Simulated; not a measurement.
# How long does PBE0 take for C11H14Hf?

C11H14Hf has 26 atoms, and is taken here with a charge of +1 and with spin multiplicity 2. A run at the PBE0-D4/def2-TZVP level (465 basis functions) needed 6.0 s, on one NVIDIA H100 GPU and 2 threads of an AMD EPYC 7R13 (Zen 3).

Neighbour distances: Hf–C 2.26 to 2.56 Å, C–C 1.42 to 1.43 Å, Hf–H 1.86 Å, C–H 1.10 to 1.11 Å. Single points, computed with an electronic-structure code. Settings: def2-TZVP (465 functions); unrestricted; no search from other starts; density fitting; core potential. Hardware for each run: one NVIDIA H100 GPU and 2 threads of an AMD EPYC 7R13 (Zen 3).
- PBE-D4 (started from an earlier run): 7.5 s; energy −474.98438 hartree
- B97M-V (started from an earlier run): 13 s; energy −475.54932 hartree
- PBE0-D4: 6.0 s; energy −474.99525 hartree

No ratio to PBE-D4 is drawn for B97M-V or PBE0-D4, because of different settings or a start from an earlier run.

The PBE0-D4 run was launched with `dft run in.yaml --threads 2 --pin off --events-out ev --progress --plain --max-ram 22528MiB --backend cuda --devices 0, --max-vram 18GiB`.

Each time is the wall time of a single run on a host shared with other jobs, which makes it rough. Other jobs may have used the GPU too. The times of the program are those of a development build of December 2026. Results belong to these settings; their convergence is not shown here.
